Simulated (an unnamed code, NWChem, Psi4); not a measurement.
# C2H2S at 23 levels of theory: results, times and hardware

C2H2S (SMILES C#CS) has 5 atoms, and is taken here as neutral and with spin multiplicity 1. A run at the CCSD(T)/def2-SVPD level (83 basis functions) finished in 8.7 s in the unnamed code, on 1 thread of an Arm Neoverse V1.

Neighbour distances: C–S 1.68 Å, C–C 1.20 Å, S–H 1.35 Å, C–H 1.06 Å. Single points, run with the unnamed code. Each one ran with 1 thread of an Arm Neoverse V1.

| Method | Basis | Energy (hartree) | Correlation energy (hartree) | HOMO–LUMO gap (eV) | Wall time | Notes |
| --- | --- | --- | --- | --- | --- | --- |
| PBE | def2-SVPD (83 functions) | −475.07462 | – | 4.59 | 3.9 s |  |
| SVWN5 | def2-SVPD (83 functions) | −473.25936 | – | 4.58 | 2.5 s |  |
| r²SCAN | def2-SVPD (83 functions) | −475.26886 | – | 5.13 | 7.5 s |  |
| HF | def2-SVPD (83 functions) | −474.17303 | – | 11.69 | 1.6 s |  |
| B3LYP | def2-SVPD (83 functions) | −475.36646 | – | 6.19 | 4.2 s |  |
| r²SCAN0 | def2-SVPD (83 functions) | −475.25314 | – | 7.05 | 8.4 s |  |
| ωB97M-V | def2-SVPD (83 functions) | −475.29263 | – | 10.30 | 35 s |  |
| PBE-QIDH | def2-SVPD (83 functions) | −474.98125 | – | – | 6.0 s | 7 frozen orbitals |
| MP2 | def2-SVPD (83 functions) | −474.57523 | −0.40220 | – | 2.0 s | 7 frozen orbitals |
| RPA@PBE | def2-SVPD (83 functions) | −474.79392 | −0.64529 | – | 6.3 s | 7 frozen orbitals |
| CCSD(T) | def2-SVPD (83 functions) | −474.61957 | −0.44654 | – | 8.7 s | 7 frozen orbitals |
| CCSDT | STO-3G (21 functions) | −469.23822 | −0.19722 | – | 0.40 s | 7 frozen orbitals |
| CCSDT(Q) | STO-3G (21 functions) | −469.23990 | −0.19890 | – | 0.46 s | 7 frozen orbitals |
| CCSDTQ | STO-3G (21 functions) | −469.23995 | −0.19895 | – | 8.1 s | 7 frozen orbitals |
| full CI | STO-3G (21 functions) | −469.24000 | – | – | 53 s | 7 frozen orbitals |

With matching settings and hardware, PBE-QIDH/def2-SVPD took about 1.5 times as long as PBE/def2-SVPD, MP2/def2-SVPD about 0.50 times and RPA@PBE/def2-SVPD about 1.6 times. A ratio under one can come from fewer iterations or a quieter host. No ratio to PBE/def2-SVPD is drawn for some of the others, since the runs differ in settings. MP2/def2-SVPD gives 90 % of the correlation energy of CCSD(T)/def2-SVPD.

Neighbour distances at the start: C–S 1.68 Å, C–C 1.20 Å, S–H 1.35 Å, C–H 1.06 Å. Geometry optimisations, computed with the unnamed code.

| Method | Basis | Energy (hartree) | Correlation energy (hartree) | Dipole (D) | Wall time | Hardware | Notes |
| --- | --- | --- | --- | --- | --- | --- | --- |
| PBE-D4 | def2-TZVPP (132 functions) | −475.29849 | – | 0.80 | 30 s | 2 threads, Intel Xeon at 2.5 GHz (Skylake/Cascade Lake) |  |
| r²SCAN-D4 | def2-TZVPP (132 functions) | −475.49114 | – | 0.83 | 34 s | 2 threads, Intel Xeon at 2.5 GHz (Skylake/Cascade Lake) |  |
| B3LYP-D4 | def2-TZVPP (132 functions) | −475.59368 | – | 0.80 | 35 s | 2 threads, Intel Xeon at 2.5 GHz (Skylake/Cascade Lake) |  |
| B2PLYP | def2-TZVPP (132 functions) | −475.37457 | – | – | 65 s | 2 threads, Intel Xeon at 2.5 GHz (Skylake/Cascade Lake) | 7 frozen orbitals |
| MP2 | def2-TZVPP (132 functions) | −474.87352 | −0.47987 | – | 16 s | 2 threads, Intel Xeon Platinum 8375C (Ice Lake) | 7 frozen orbitals |
| CCSD(T) | cc-pV(T+d)Z | −474.92888 | −0.53019 | – | 2.2 min | 4 threads, Arm Neoverse V2 | 7 frozen orbitals |

No ratio to PBE-D4/def2-TZVPP is drawn for the higher levels, because of different hardware or settings or possibly different numbers of steps.

Neighbour distances: C–S 1.68 Å, C–C 1.20 Å, S–H 1.35 Å, C–H 1.06 Å. Single points, computed with Psi4 1.11. Settings: def2-SVPD (83 functions).

| Method | Energy (hartree) | Correlation energy (hartree) | HOMO–LUMO gap (eV) | Dipole (D) | Hardware | Notes |
| --- | --- | --- | --- | --- | --- | --- |
| PBE | −475.07462 | – | 4.59 | 0.80 | 1 thread, Intel Xeon 6975P-C (Granite Rapids) |  |
| r²SCAN | −475.26890 | – | 5.13 | 0.85 | 1 thread, Intel Xeon 6975P-C (Granite Rapids) |  |
| HF | −474.17303 | – | 11.69 | 0.93 | 1 thread, Intel Xeon 6975P-C (Granite Rapids) |  |
| PBE0 | −475.11018 | – | 6.68 | 0.85 | 1 thread, Intel Xeon 6975P-C (Granite Rapids) |  |
| DSD-PBEP86 | −474.85991 | – | – | – | 1 thread, AMD EPYC 7R43 (Zen 3) | 7 frozen orbitals; density fitting for correlation |
| MP2 | −474.57523 | −0.40220 | – | – | 1 thread, Intel Xeon 6975P-C (Granite Rapids) | 7 frozen orbitals |
| MP3 | −474.59552 | −0.42250 | – | – | 1 thread, AMD EPYC 7R43 (Zen 3) | 7 frozen orbitals |
| CCSD(T) | −474.61957 | −0.44654 | – | – | 1 thread, Intel Xeon 6975P-C (Granite Rapids) | 7 frozen orbitals |

MP2 gives 90 % of the correlation energy of CCSD(T).

The geometry is the same as just above. Single points, run with NWChem 7.3.0. Settings: def2-SVPD (83 functions).

| Method | Energy (hartree) | Correlation energy (hartree) | HOMO–LUMO gap (eV) | Dipole (D) | Hardware | Notes |
| --- | --- | --- | --- | --- | --- | --- |
| revPBE | −475.25764 | – | 4.59 | 0.79 | 1 thread, Intel Xeon Platinum 8259CL (Cascade Lake) | also forces |
| r²SCAN | −475.26886 | – | – | 0.85 | 1 thread, Intel Xeon Platinum 8259CL (Cascade Lake) | also forces |
| HF | −474.17303 | – | 11.69 | 0.93 | 1 thread, Intel Xeon Platinum 8488C (Sapphire Rapids) | also forces |
| PBE0 | −475.11018 | – | 6.68 | 0.85 | 1 thread, Intel Xeon Platinum 8259CL (Cascade Lake) | also forces |
| B2PLYP | −475.12951 | – | – | – | 1 thread, Intel Xeon 6975P-C (Granite Rapids) | 7 frozen orbitals |
| MP2 | −474.57523 | −0.40220 | – | – | 1 thread, Intel Xeon Platinum 8488C (Sapphire Rapids) | 7 frozen orbitals; also forces |
| MP3 | −474.59552 | −0.42250 | – | – | 1 thread, Intel Xeon 6975P-C (Granite Rapids) | 7 frozen orbitals |
| CCSD(T) | −474.61957 | −0.44654 | – | – | 1 thread, Intel Xeon Platinum 8488C (Sapphire Rapids) | 7 frozen orbitals |

MP2 gives 90 % of the correlation energy of CCSD(T).

The CCSD(T)/def2-SVPD (unnamed code) run was launched with `dft run in.yaml --threads 1 --pin off --max-ram 3480MiB --events-out events.jsonl --progress --plain --runs-dir runs`.

Times are wall-clock times, each measured once on a host shared with other jobs, which makes it rough. The times of the unnamed code are those of a development build of December 2026. Unless noted, its times include a search for a lower state from other starts. The results hold for the settings shown, and need not be converged.
